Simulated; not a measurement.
# Ga12P12H32 at 3 levels of theory: results, times and hardware

Ga12P12H32 has 56 atoms, and is taken here as neutral and with spin multiplicity 1. A run at the PBE0-D4/def2-TZVP level (1212 basis functions) took 16 s, on one NVIDIA H100 GPU and 11 threads of an AMD EPYC 7R13 (Zen 3), building on an earlier run.

Neighbour distances: Ga–P 2.33 to 2.45 Å, Ga–H 1.57 to 1.59 Å, P–H 1.43 Å. Single points, run with an electronic-structure code. Settings: def2-TZVP (1212 functions); no search from other starts; density fitting; started from an earlier run. Each one ran with one NVIDIA H100 GPU and 11 threads of an AMD EPYC 7R13 (Zen 3).
- PBE-D4 (also forces): 8.0 s; energy −27209.14680 hartree, HOMO–LUMO gap 3.71 eV, dipole 3.42 D
- r²SCAN-D4: 7.5 s; energy −27214.09001 hartree, HOMO–LUMO gap 4.12 eV
- PBE0-D4 (also forces): 16 s; energy −27210.01314 hartree, HOMO–LUMO gap 5.43 eV, dipole 3.62 D

No ratio to PBE-D4 is drawn for r²SCAN-D4 or PBE0-D4, because of different settings or a start from an earlier run.

The PBE0-D4 run was launched with `dft run in.yaml --threads 11 --pin off --events-out ev --progress --plain --max-ram 110592MiB --backend cuda --devices 0, --max-vram 75GiB`.

Each time is the wall time of a single run on a host shared with other jobs, which makes it rough. The program was a development build of December 2026, and later builds may differ in speed. The results hold for the settings shown, and need not be converged.
